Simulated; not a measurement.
# C2H15AlN2Si2 at 12 levels of theory: results, times and hardware

C2H15AlN2Si2 has 22 atoms, and is taken here as neutral and with spin multiplicity 1. A run at the CCSD(T)/def2-TZVPP level (460 basis functions) finished in 18 s, on one NVIDIA H100 GPU and 4 threads of an AMD EPYC 7R13 (Zen 3). Every run below took under a minute.

Neighbour distances include: Si–N 1.71 to 1.72 Å, Al–N 1.86 to 2.06 Å, Al–C 1.97 Å, Si–H 1.49 to 1.50 Å. The geometry need not be a minimum. Single points, computed with an electronic-structure code.

| Method | Basis | Energy (hartree) | Correlation energy (hartree) | HOMO–LUMO gap (eV) | Wall time | Hardware | Notes |
| --- | --- | --- | --- | --- | --- | --- | --- |
| LDA | def2-TZVPP (460 functions) | −1011.27823 | – | – | 2.9 s | 1 × NVIDIA H100 + 4 threads, AMD EPYC 7R13 (Zen 3) |  |
| PBE-D4 | def2-TZVPP (460 functions) | −1015.70026 | – | – | 2.7 s | 1 × NVIDIA H100 + 4 threads, AMD EPYC 7R13 (Zen 3) |  |
| B97M-V | def2-TZVPP (460 functions) | −1016.18043 | – | – | 6.5 s | 1 × NVIDIA H100 + 4 threads, AMD EPYC 7R13 (Zen 3) |  |
| r²SCAN-D4 | def2-TZVPP (460 functions) | −1016.20868 | – | – | 2.7 s | 1 × NVIDIA H100 + 4 threads, AMD EPYC 7R13 (Zen 3) |  |
| HF | STO-3G (62 functions) | −1001.39193 | – | – | 0.35 s | 4 threads, AMD EPYC 7R13 (Zen 3) |  |
| B3LYP-D4 | def2-TZVPP (460 functions) | −1016.51120 | – | – | 2.9 s | 1 × NVIDIA H100 + 4 threads, AMD EPYC 7R13 (Zen 3) |  |
| PBE0-D4 | def2-TZVPP (460 functions) | −1015.81605 | – | 6.64 | 3.4 s | 1 × NVIDIA H100 + 4 threads, AMD EPYC 7R13 (Zen 3) |  |
| ωB97M-V | def2-TZVPP (460 functions) | −1016.22670 | – | – | 5.5 s | 1 × NVIDIA H100 + 4 threads, AMD EPYC 7R13 (Zen 3) |  |
| PBE-QIDH | def2-TZVPP (460 functions) | −1015.52586 | – | – | 3.9 s | 1 × NVIDIA H100 + 4 threads, AMD EPYC 7R13 (Zen 3) | 19 frozen orbitals |
| MP2 | def2-QZVPP (888 functions) | −1014.65771 | −1.22544 | – | 5.5 s | 1 × NVIDIA H100 + 4 threads, AMD EPYC 7R13 (Zen 3) | 19 frozen orbitals |
| RPA@PBE | def2-TZVPP (460 functions) | −1015.31344 | −2.00437 | – | 4.0 s | 1 × NVIDIA H100 + 4 threads, AMD EPYC 7R13 (Zen 3) | 19 frozen orbitals |
| CCSD(T) | def2-TZVPP (460 functions) | −1014.67874 | −1.28194 | – | 18 s | 1 × NVIDIA H100 + 4 threads, AMD EPYC 7R13 (Zen 3) | 19 frozen orbitals |

No ratio to PBE-D4/def2-TZVPP is drawn for the higher levels, because of different settings or a GPU on a shared host.

The CCSD(T)/def2-TZVPP run was launched with `dft run in.yaml --threads 4 --pin off --events-out ev --progress --plain --max-ram 63488MiB --backend cuda --devices 0, --max-vram 37GiB`.

Each time is the wall time of a single run on a host shared with other jobs, which makes it rough. Other jobs may have used the GPU too. The program was a development build of December 2026, and later builds may differ in speed. Unless noted, its times include a search for a lower state from other starts. The results hold for the settings shown, and need not be converged.
